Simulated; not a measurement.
What LDA and RPA@PBE cost for Ta6

Ta6 has 6 atoms, and is taken here with a charge of −1 and with spin multiplicity 2. A run at the RPA@PBE/def2-TZVPD level (258 basis functions) took 38 s, on 4 threads of an Intel Xeon at 2.8 GHz, building on an earlier run.

Neighbour distances: Ta–Ta 2.52 to 4.13 Å. Single points, run with an electronic-structure code. Settings: def2-TZVPD (258 functions); unrestricted; no search from other starts; core potential; started from an earlier run. Hardware for each run: 4 threads of an Intel Xeon at 2.8 GHz.

Method     Energy (hartree)  Correlation energy (hartree)  Wall time  Notes
LDA        −341.48397        –                             8.5 s
BLYP-D4    −341.91844        –                             21 s
B97M-V     −341.94590        –                             3.2 min
r²SCAN-D4  −342.14616        –                             2.0 min
PBE0-D4    −341.88546        –                             2.7 min
MP2        −340.06306        −2.14107                      66 s       no frozen orbitals
RPA@PBE    −340.86314        −3.20808                      38 s       no frozen orbitals

No ratio to LDA is drawn for the higher levels, because of a start from an earlier run. The highest filled level lies above zero in at least one run, where the extra charge is then held only by the finite basis. ⟨S²⟩ of the unrestricted determinant reaches 8.12, against 0.75 for a pure spin state.

The RPA@PBE run was launched with:
    dft run in.yaml --threads 4 --pin off --events-out ev --progress --plain --max-ram 4787MiB

Each time is the wall time of a single run on a shared host, where other jobs can slow it. The times of the program are those of a development build of December 2026. The results hold for the settings shown, and need not be converged.
